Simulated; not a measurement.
# Cu4S3 at 3 levels of theory: results, times and hardware

Cu4S3 has 7 atoms, and is taken here with a charge of −1 and with spin multiplicity 2. A run at the PBE0-D4/def2-SVP level (178 basis functions) finished in 19 s, on 4 threads of an Arm Neoverse V2. Every run below took under a minute.

Neighbour distances: Cu–Cu 2.41 to 2.67 Å, Cu–S 2.16 to 2.27 Å. Single points, run with an electronic-structure code. Settings: def2-SVP (178 functions); unrestricted; no search from other starts. Each one ran with 4 threads of an Arm Neoverse V2.
- PBE-D4 (started from an earlier run): 8.5 s; energy −7754.23159 hartree
- CAM-B3LYP-D4 (started from an earlier run): 25 s; energy −7756.11186 hartree
- PBE0-D4: 19 s; energy −7754.31128 hartree

No ratio to PBE-D4 is drawn for CAM-B3LYP-D4 or PBE0-D4, because of different settings or a start from an earlier run.

The PBE0-D4 run was launched with `dft run in.yaml --threads 4 --pin off --events-out ev --progress --plain --max-ram 4787MiB`.

Each time is the wall time of a single run on a shared host, where other jobs can slow it. The times of the program are those of a development build of December 2026. Results belong to these settings; their convergence is not shown here.
